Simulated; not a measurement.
# WCl2F4: results and run times by method

WCl2F4 (SMILES [F][W]([F])([F])([F])([Cl])[Cl]) has 7 atoms, and is taken here as neutral and with spin multiplicity 1. A run at the CCSD(T)/def2-TZVPP level (264 basis functions) took 6.5 min, on 8 threads of an Arm Neoverse V1. Every run below took under ten minutes.

Neighbour distances: W–Cl 2.26 Å, W–F 1.84 to 1.85 Å. Single points, computed with an electronic-structure code. Settings: def2-TZVPP (264 functions); core potential.

| Method | Energy (hartree) | Correlation energy (hartree) | HOMO–LUMO gap (eV) | Dipole (D) | Wall time | Hardware | Notes |
| --- | --- | --- | --- | --- | --- | --- | --- |
| LDA | −1381.80639 | – | 3.05 | – | 1.1 s | 8 threads, Arm Neoverse V1 |  |
| BLYP-D4 | −1387.36228 | – | 3.03 | – | 1.8 s | 8 threads, Arm Neoverse V1 |  |
| B97M-V | −1386.99751 | – | 3.49 | – | 6.0 s | 8 threads, Arm Neoverse V1 |  |
| r²SCAN-D4 | −1387.20778 | – | 3.38 | 1.03 | 4.1 s | 8 threads, Arm Neoverse V1 | also forces |
| BHLYP-D4 | −1387.06393 | – | 6.95 | – | 2.9 s | 8 threads, Arm Neoverse V1 |  |
| HSE06-D4 | −1386.64117 | – | 4.23 | – | 3.2 s | 8 threads, Arm Neoverse V1 |  |
| PBE0-D4 | −1386.67294 | – | 5.00 | – | 2.7 s | 8 threads, Arm Neoverse V1 |  |
| PBE-QIDH | −1386.34641 | – | – | – | 5.0 s | 8 threads, Arm Neoverse V1 | 14 frozen orbitals |
| MP2 | −1385.46308 | −1.89473 | – | – | 4.9 s | 4 threads, Arm Neoverse V2 | 14 frozen orbitals |
| RPA@PBE | −1386.23175 | −2.80996 | – | – | 6.5 s | 8 threads, Arm Neoverse V1 | 14 frozen orbitals |
| CCSD(T) | −1385.52596 | −1.95760 | – | – | 6.5 min | 8 threads, Arm Neoverse V1 | 14 frozen orbitals |

At the same numerical settings on the same kind of machine, PBE-QIDH took about 4.7 times as long as LDA, RPA@PBE about 6.2 times and CCSD(T) about 370 times. No ratio to LDA is drawn for r²SCAN-D4 or MP2, since the runs differ in hardware or settings. MP2 gives 97 % of the correlation energy of CCSD(T).

The CCSD(T) run was launched with `dft run in.yaml --threads 8 --pin off --events-out ev --progress --plain --max-ram 18278MiB`.

Times are wall-clock times, each measured once on a shared host, where other jobs can slow it. The program was a development build of December 2026, and later builds may differ in speed. Unless noted, its times include a search for a lower state from other starts. Results belong to these settings; their convergence is not shown here.
